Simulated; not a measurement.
# How long does r²SCAN take for C3H7GaOS?

C3H7GaOS has 13 atoms, and is taken here as neutral and with spin multiplicity 1. A run at the r²SCAN-D4/def2-SVP level (141 basis functions) took 4.5 s, on 2 threads of an Intel Xeon at 2.5 GHz (Skylake/Cascade Lake). Every run below took under ten seconds.

Neighbour distances include: Ga–O 1.72 Å, Ga–C 2.06 Å, C–S 1.82 Å, C–O 1.35 Å. Single points, computed with an electronic-structure code. Each run used 2 threads of an Intel Xeon at 2.5 GHz (Skylake/Cascade Lake).
- r²SCAN-D4 (def2-SVP, 141 functions; no search from other starts): 4.5 s; energy −2516.11304 hartree, HOMO–LUMO gap 3.82 eV
- HF (STO-3G, 54 functions): 1.2 s; energy −2484.14031 hartree

No ratio is drawn from the two times, since the runs differ in settings.

The r²SCAN-D4/def2-SVP run was launched with `dft run input.yaml --threads 2 --pin off --max-ram 5220MiB --events-out events.jsonl --progress --plain --runs-dir runs`.

Times are wall-clock times, each measured once on a host shared with other jobs, which makes it rough. The times of the program are those of a development build of December 2026. Unless noted, its times include a search for a lower state from other starts. Results belong to these settings; their convergence is not shown here.
